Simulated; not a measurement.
# How long does CCSD(T) take for CH2GaInO?

CH2GaInO has 6 atoms, and is taken here as neutral and with spin multiplicity 1. A run at the CCSD(T)/def2-SVP level (96 basis functions) finished in 38 s, on 1 thread of an AMD EPYC (Zen 3). Every run below took under a minute.

Neighbour distances include: In–O 2.31 Å, In–C 2.34 Å, Ga–O 1.88 Å, Ga–C 2.47 Å. Single points, computed with an electronic-structure code. Settings: core potential. Each one ran with 1 thread of an AMD EPYC (Zen 3).
- PBE0 (def2-TZVPD, 205 functions; also forces): 35 s; energy −2229.19817 hartree, HOMO–LUMO gap 3.99 eV, dipole 0.20 D
- MP2 (def2-TZVPP, 188 functions; 15 frozen orbitals): 22 s; energy −2227.29246 hartree, correlation energy −0.89292 hartree
- CCSD(T) (def2-SVP, 96 functions; 15 frozen orbitals): 38 s; energy −2226.64366 hartree, correlation energy −0.63487 hartree

No ratio to PBE0/def2-TZVPD is drawn for MP2/def2-TZVPP or CCSD(T)/def2-SVP, since the runs differ in settings.

Another geometry was used too. Neighbour distances include: In–O 2.17 Å, In–C 2.68 Å, Ga–O 1.98 Å, Ga–C 2.14 Å. Single point, run with an electronic-structure code. Settings: def2-SVP (96 functions); no search from other starts; core potential. r²SCAN-D4 took 7.2 s on 1 thread of an AMD EPYC (Zen 3). Result: energy −2229.18980 hartree, HOMO–LUMO gap 2.51 eV.

The CCSD(T)/def2-SVP run was launched with `dft run input.yaml --threads 1 --pin off --max-ram 2610MiB --events-out events.jsonl --progress --plain --runs-dir runs`.

Times are wall-clock times, each measured once on a shared host, where other jobs can slow it. The times of the program are those of a development build of December 2026. Unless noted, its times include a search for a lower state from other starts. The results hold for the settings shown, and need not be converged.
